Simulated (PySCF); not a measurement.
ZnHOCl at 2 levels of theory: results, times and hardware

The system is ZnHOCl in a periodic box. A run at the G₀W₀@PBE0 level (4 atoms, 1×1×1 k mesh) finished in 45 s in PySCF, on 2 threads of an Intel Xeon at 2.7 GHz, building on an earlier run. Every run below took under a minute.

Cell: 4 atoms, edges of 13.000, 12.000 and 12.000 Å, angles of 90°. Single points, run with PySCF 2.14.0. Settings: Gaussian basis 6-31g* (all-electron); a 1×1×1 k mesh; no spin polarisation; integrals read from an earlier run. Each run used 2 threads of an Intel Xeon at 2.7 GHz.

Method     Gap (eV)  Correlation energy (eV/atom)  Wall time  Notes
RPA@PBE    –         −5.746                        42 s       11 frozen bands; time includes a second solve with a finite-size correction
G₀W₀@PBE0  10.99     –                             45 s       11 frozen bands

No ratio is drawn from the two times, because of a start from an earlier run. The 10.99 eV of G₀W₀@PBE0 is a quasiparticle gap; its starting point has 7.10 eV.

The G₀W₀@PBE0 run was launched with:
    OMP_NUM_THREADS=2 python -u run.py > log

Times are wall-clock times, each measured once on a shared host, where other jobs can slow it. Gaps lie between the cell's highest filled and lowest empty level on the k mesh. Results belong to these settings; their convergence is not shown here.
